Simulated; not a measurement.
What BHLYP and PBE-QIDH cost for CH6InNO

CH6InNO has 10 atoms, and is taken here as neutral and with spin multiplicity 3, which need not be its ground state. A run at the PBE-QIDH/def2-TZVP level (179 basis functions) took 31 s, on 4 threads of an AMD EPYC 7R13 (Zen 3). Every run below took under a minute.

Neighbour distances: C–N 1.79 Å, In–H 2.16 Å, O–H 1.21 Å, N–H 1.26 to 1.27 Å. No bond of normal length joins its 5 pieces, which come within 1.37 Å. The geometry need not be a minimum. Single point with forces, run with an electronic-structure code. Settings: def2-mTZVP (116 functions); restricted open-shell; scalar-relativistic; core potential. BHLYP took 12 s on 4 threads of an AMD EPYC 7R13 (Zen 3). Result: energy −361.32713 hartree, dipole 5.39 D.

Another geometry was used too. Neighbour distances include: In–C 2.29 Å, C–O 1.50 Å, C–N 1.50 Å, In–H 1.81 to 1.82 Å. The geometry need not be a minimum. Single point with forces, computed with an electronic-structure code. Settings: def2-TZVP (179 functions); unrestricted; core potential. PBE-QIDH (7 frozen orbitals) took 31 s on 4 threads of an AMD EPYC 7R13 (Zen 3). Result: energy −361.23991 hartree.

The PBE-QIDH/def2-TZVP run was launched with:
    dft run in.yaml --threads 4 --pin off --events-out ev --progress --plain --max-ram 10444MiB

Each time is the wall time of a single run on a host shared with other jobs, which makes it rough. The program was a development build of December 2026, and later builds may differ in speed. Unless noted, its times include a search for a lower state from other starts. The results hold for the settings shown, and need not be converged.
